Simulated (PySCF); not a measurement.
The cost of calculations on C5H7NO

C5H7NO (SMILES O=CC1CC=NC1) has 14 atoms, and is taken here as neutral and with spin multiplicity 1. A TDDFT calculation at the PBE0/def2-SVPD level (199 basis functions) took 53 s in PySCF, on 1 thread of an Arm Neoverse N1.

Neighbour distances: C–O 1.20 Å, C–N 1.26 to 1.43 Å, C–C 1.50 to 1.57 Å, C–H 1.08 to 1.11 Å. TDDFT calculations with polarisability and fields on a grid, run with PySCF 2.14.0 (with in-house routines). Settings: def2-SVPD (199 functions); density fitting. Each one ran with 1 thread of an Arm Neoverse N1.

Method  Lowest singlet excitation (eV)  HOMO–LUMO gap (eV)  Wall time  Notes
KT3     4.32                            4.15                56 s       6 singlets; Tamm–Dancoff
PBE0    4.40                            6.59                53 s       6 singlets and 2 triplets

No ratio is drawn from the two times, since the runs differ in settings.

Times are wall-clock times, each measured once on a host shared with other jobs, which makes it rough. The results hold for the settings shown, and need not be converged.
